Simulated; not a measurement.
# H2S3O: results and run times by method

H2S3O (SMILES OSSS) has 6 atoms, and is taken here as neutral and with spin multiplicity 1. A run at the CCSD(T)/def2-TZVPP level (185 basis functions) finished in 41 s, on 2 threads of an Arm Neoverse V2. Every run below took under five minutes.

Neighbour distances: S–S 2.00 to 2.07 Å, S–O 1.65 Å, S–H 1.35 Å, O–H 0.96 Å. Single points, run with an electronic-structure code. Settings: def2-TZVPP (185 functions). Each one ran with 2 threads of an Arm Neoverse V2.

| Method | Energy (hartree) | Correlation energy (hartree) | HOMO–LUMO gap (eV) | Wall time | Notes |
| --- | --- | --- | --- | --- | --- |
| PBE-D4 | −1270.50331 | – | – | 1.7 s |  |
| r²SCAN-D4 | −1270.96040 | – | – | 3.6 s |  |
| B3LYP-D4 | −1271.13442 | – | – | 2.3 s |  |
| PBE0-D4 | −1270.58593 | – | 5.99 | 2.4 s |  |
| ωB97M-V | −1270.98782 | – | – | 7.5 s |  |
| CCSD(T) | −1269.52071 | −0.84900 | – | 41 s | 16 frozen orbitals |

On like hardware and at like settings, r²SCAN-D4 took about 2.1 times as long as PBE-D4, ωB97M-V about 4.4 times and CCSD(T) about 24 times.

Neighbour distances at the start: S–S 2.01 to 2.08 Å, S–O 1.66 Å, S–H 1.34 Å, O–H 0.96 Å. Geometry optimisations, computed with an electronic-structure code.

| Method | Basis | Energy (hartree) | Dipole (D) | Wall time | Hardware |
| --- | --- | --- | --- | --- | --- |
| r²SCAN | def2-SVP (78 functions) | −1270.43083 | 2.12 | 81 s | 1 thread, Intel Xeon at 2.5 GHz (Skylake/Cascade Lake) |
| PBE0-D4 | def2-TZVP (154 functions) | −1270.58343 | 2.05 | 22 s | 2 threads, Arm Neoverse V2 |

No cost ratio is given, since the runs differ in hardware and settings.

The CCSD(T)/def2-TZVPP run was launched with `dft run in.yaml --threads 2 --pin off --events-out ev --progress --plain --max-ram 4352MiB`.

Each time is the wall time of a single run on a shared host, where other jobs can slow it. The program was a development build of December 2026, and later builds may differ in speed. Unless noted, its times include a search for a lower state from other starts. The results hold for the settings shown, and need not be converged.
